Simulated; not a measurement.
# CH2ClSi2: results and run times by method

CH2ClSi2 (SMILES [Si]=C[SiH]Cl) has 6 atoms, and is taken here as neutral and with spin multiplicity 2. A run at the CCSD(T)/def2-SVP level (78 basis functions) needed 12 s, on 1 thread of an Arm Neoverse V1. Every run below took under a minute.

Neighbour distances: Si–Cl 2.10 Å, Si–C 1.74 to 1.82 Å, Si–H 1.50 Å, C–H 1.09 Å. Single points, computed with an electronic-structure code. Settings: unrestricted. Each run used 1 thread of an Arm Neoverse V1.
- PBE0 (def2-TZVPD, 187 functions; also forces): 19 s; energy −1078.04274 hartree, dipole 1.75 D
- MP2 (def2-TZVPP, 185 functions; 16 frozen orbitals): 25 s; energy −1076.92915 hartree, correlation energy −0.53632 hartree
- CCSD(T) (def2-SVP, 78 functions; 16 frozen orbitals): 12 s; energy −1076.46643 hartree, correlation energy −0.48145 hartree

No ratio to PBE0/def2-TZVPD is drawn for MP2/def2-TZVPP or CCSD(T)/def2-SVP, since the runs differ in settings. ⟨S²⟩ of the unrestricted determinant reaches 0.93, against 0.75 for a pure spin state.

Another geometry was used too. Neighbour distances: Si–Cl 2.08 Å, Si–C 1.80 to 1.82 Å, Si–H 1.46 Å, C–H 1.08 Å. Single point, run with an electronic-structure code. Settings: def2-SVP (78 functions); unrestricted; no search from other starts. r²SCAN-D4 took 6.0 s on 1 thread of an Arm Neoverse V1. Result: energy −1077.96955 hartree.

The CCSD(T)/def2-SVP run was launched with `dft run input.yaml --threads 1 --pin off --max-ram 2610MiB --events-out events.jsonl --progress --plain --runs-dir runs`.

Times are wall-clock times, each measured once on a host shared with other jobs, which makes it rough. The times of the program are those of a development build of December 2026. Unless noted, its times include a search for a lower state from other starts. The results hold for the settings shown, and need not be converged.
